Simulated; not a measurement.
C2H4AlFO: results and run times by method

C2H4AlFO has 9 atoms, and is taken here with a charge of −1 and with spin multiplicity 2. A run at the MP2/def2-SVP level (94 basis functions) took 1.6 s, on 1 thread of an AMD EPYC 9R45 (Zen 5). Every run below took under ten seconds.

Neighbour distances include: Al–F 1.71 Å, Al–O 1.82 Å, C–O 1.31 Å, C–C 1.35 Å. Single points, run with an electronic-structure code. Settings: def2-SVP (94 functions); unrestricted. Each run used 1 thread of an AMD EPYC 9R45 (Zen 5).

Method   Energy (hartree)  Correlation energy (hartree)  Wall time  Notes
PBE      −495.52859        –                             1.7 s
r²SCAN   −495.79558        –                             3.9 s
HF       −494.10557        –                             1.9 s
B3LYP    −495.97154        –                             2.4 s
PBE0-D4  −495.56704        –                             2.8 s
ωB97M-V  −495.83478        –                             9.6 s
MP2      −494.80225        −0.69668                      1.6 s      9 frozen orbitals

No ratio to PBE is drawn for the higher levels, because of searches for a lower state.

The MP2 run was launched with:
    dft run run.yaml --threads 1 --pin off --max-ram 3480MiB --events-out events.jsonl --progress --plain --runs-dir runs

Times are wall-clock times, each measured once on a host shared with other jobs, which makes it rough. The times of the program are those of a development build of December 2026. Unless noted, its times include a search for a lower state from other starts. The results hold for the settings shown, and need not be converged.
